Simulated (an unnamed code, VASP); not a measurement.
# What PBE and HSE06 cost for Cs8Pb8IBr23

The system is a periodic cell of composition Cs8Pb8IBr23. A run at the HSE06 level (40 atoms, 1×1×1 k mesh) needed 38 s in the unnamed code, on one NVIDIA H100 GPU and 11 threads of an AMD EPYC 7R13 (Zen 3).

Cell: 40 atoms, space group P1, edges of 11.631 Å, angles of 90°, 39.34 Å³ per atom. Single points with forces, populations and analysis of states, run with the unnamed code. Settings: a 1×1×1 k mesh; no spin polarisation.

| Method | Basis | Gap (eV) | Largest force (eV/Å) | Wall time | Hardware | Notes |
| --- | --- | --- | --- | --- | --- | --- |
| PBE | PAW, 420 eV | 1.89 | 0.380 | 9.5 s | 11 threads, AMD EPYC 7R13 (Zen 3) |  |
| r²SCAN | PAW, 500 eV | 2.30 | 0.331 | 22 s | 11 threads, AMD EPYC 7R13 (Zen 3) | also fields on a grid |
| HSE06 | PAW, 420 eV | 2.64 | 0.339 | 38 s | 1 × NVIDIA H100 + 11 threads, AMD EPYC 7R13 (Zen 3) |  |

No ratio to PBE is drawn for r²SCAN or HSE06, since the runs differ in hardware or settings. From PBE to HSE06 the gap goes from 1.89 to 2.64 eV.

The cell is the same as above. Single points with forces and stress, run with VASP 6.6.1. Settings: a 1×1×1 k mesh; no spin polarisation.

| Method | Basis | Gap (eV) | Pressure (GPa) | Largest force (eV/Å) | Hardware | Notes |
| --- | --- | --- | --- | --- | --- | --- |
| PBE | PAW (Br, Cs_sv, I, Pb_d), 500 eV | 1.90 | 2.6 | 0.379 | 1 MPI rank, Intel Xeon | also fields on a grid |
| r²SCAN | PAW (Br, Cs_sv, I, Pb_d), 550 eV | 2.31 | 1.9 | 0.331 | 1 MPI rank, Intel Xeon |  |
| HSE06 | PAW (Br, Cs_sv, I, Pb_d), 400 eV | 2.65 | 2.0 | 0.340 | 1 × NVIDIA H100 + 4 MPI ranks, AMD EPYC 7R13 (Zen 3) | PRECFOCK = Fast; also fields on a grid |

The HSE06 (unnamed code) run was launched with `dft run in.yaml --threads 11 --pin off --max-ram 161500MiB --runs-dir r --events-out ev --progress --plain --backend cuda --devices 0, --max-vram 75GiB`.

Times are wall-clock times, each measured once on a shared host, where other jobs can slow it. Other jobs may have used the GPU too. The times of the unnamed code are those of a development build of December 2026. Gaps are read on the k mesh, which can miss the band edges. Results belong to these settings; their convergence is not shown here.
